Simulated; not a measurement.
ZnSiH3O2 at 2 levels of theory: results, times and hardware

ZnSiH3O2 (SMILES O[SiH](O)[Zn]) has 7 atoms, and is taken here as neutral and with spin multiplicity 2. A run at the r²SCAN-D4/def2-SVP level (92 basis functions) needed 1.9 s, on 2 threads of an Intel Xeon 6975P-C (Granite Rapids). Every run below took under ten seconds.

Neighbour distances: Zn–Si 2.42 Å, Si–O 1.67 Å, Si–H 1.49 Å, O–H 0.96 Å. Single points, computed with an electronic-structure code. Settings: unrestricted. Each one ran with 2 threads of an Intel Xeon 6975P-C (Granite Rapids).

Method     Basis                    Energy (hartree)  Wall time  Notes
r²SCAN-D4  def2-SVP (92 functions)  −2220.56703       1.9 s      no search from other starts
HF         STO-3G (40 functions)    −2192.42539       3.9 s

No ratio is drawn from the two times, since the runs differ in settings. ⟨S²⟩ of the unrestricted determinant reaches 1.76, against 0.75 for a pure spin state.

The r²SCAN-D4/def2-SVP run was launched with:
    dft run input.yaml --threads 2 --pin off --max-ram 4350MiB --events-out events.jsonl --progress --plain --runs-dir runs

Each time is the wall time of a single run on a shared host, where other jobs can slow it. The program was a development build of December 2026, and later builds may differ in speed. Unless noted, its times include a search for a lower state from other starts. The results hold for the settings shown, and need not be converged.
